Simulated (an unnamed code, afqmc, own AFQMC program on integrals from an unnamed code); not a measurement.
# C2H4N at 12 levels of theory: results, times and hardware

C2H4N has 7 atoms, and is taken here as neutral and with spin multiplicity 2. A run at the CCSD(T)/def2-QZVPP level (291 basis functions) needed 12 s in the unnamed code, on one NVIDIA H100 GPU and 1 thread of an AMD EPYC 7R13 (Zen 3).

Neighbour distances: C–N 1.16 Å, C–H 1.09 Å. No bond of normal length joins CH3 and CHN, which come within 1.43 Å. The geometry need not be a minimum. Single points, run with the unnamed code.

| Method | Basis | Energy (hartree) | Correlation energy (hartree) | Wall time | Hardware | Notes |
| --- | --- | --- | --- | --- | --- | --- |
| PBE | cc-pVDZ (62 functions) | −133.06400 | – | 1.4 s | 1 thread, AMD EPYC 7R13 (Zen 3) | unrestricted |
| r²SCAN | cc-pVDZ (62 functions) | −133.16039 | – | 2.5 s | 1 thread, AMD EPYC 7R13 (Zen 3) | unrestricted |
| HF | cc-pVDZ (62 functions) | −132.40371 | – | 0.82 s | 1 thread, AMD EPYC 7R13 (Zen 3) | unrestricted |
| B3LYP | cc-pVDZ (62 functions) | −133.24248 | – | 1.5 s | 1 thread, AMD EPYC 7R13 (Zen 3) | unrestricted |
| PBE0 | cc-pVDZ (62 functions) | −133.07406 | – | 1.7 s | 1 thread, AMD EPYC 7R13 (Zen 3) | unrestricted |
| ωB97M-V | cc-pVDZ (62 functions) | −133.17035 | – | 5.5 s | 1 thread, AMD EPYC 7R13 (Zen 3) | unrestricted |
| B2PLYP | cc-pVDZ (62 functions) | −133.09882 | – | 1.9 s | 1 thread, AMD EPYC 7R13 (Zen 3) | 3 frozen orbitals; unrestricted |
| RPA@PBE | cc-pVDZ (62 functions) | −133.06732 | −0.69247 | 1.5 s | 1 thread, AMD EPYC 7R13 (Zen 3) | 3 frozen orbitals; unrestricted |
| SC-NEVPT2(3,3) | cc-pVDZ (62 functions) | −132.82532 | – | 1.9 s | 1 thread, AMD EPYC 7R13 (Zen 3) | frozen core; restricted open-shell |
| CCSD(T) | cc-pVDZ (62 functions) | −132.87274 | −0.46903 | 4.0 s | 1 thread, AMD EPYC 7R13 (Zen 3) | 3 frozen orbitals; unrestricted |
| CCSD(T) | def2-QZVPP (291 functions) | −133.04298 | −0.59155 | 12 s | 1 × NVIDIA H100 + 1 thread, AMD EPYC 7R13 (Zen 3) | 3 frozen orbitals; unrestricted |
| CCSDT(Q) | cc-pVDZ (62 functions) | −132.87541 | −0.47170 | 18 s | 1 × NVIDIA H100 + 1 thread, AMD EPYC 7R13 (Zen 3) | 3 frozen orbitals; unrestricted |

No ratio to PBE/cc-pVDZ is drawn for the higher levels, because of different hardware or settings or searches for a lower state. CCSDT(Q)/cc-pVDZ lies 2.67 millihartree below CCSD(T)/cc-pVDZ.

The geometry is the same as above. Single point, computed with afqmc (an in-house AFQMC program). Settings: cc-pVDZ (62 functions); unrestricted; 17 correlated electrons; integrals made beforehand; AFQMC/HF (phaseless, with the HF trial state; statistical error 1.64 millihartree) on one NVIDIA H100 GPU and 2 threads of an AMD EPYC 7R13 (Zen 3). Result: energy −132.87360 hartree.

The CCSD(T)/def2-QZVPP run was launched with `dft run in.yaml --threads 1 --pin off --events-out ev --progress --plain --max-ram 16896MiB --backend cuda --devices 0, --max-vram 18GiB`.

Times are wall-clock times, each measured once on a shared host, where other jobs can slow it. Other jobs may have used the GPU too. The times of the unnamed code are those of a development build of December 2026. Unless noted, its times include a search for a lower state from other starts. The results hold for the settings shown, and need not be converged.
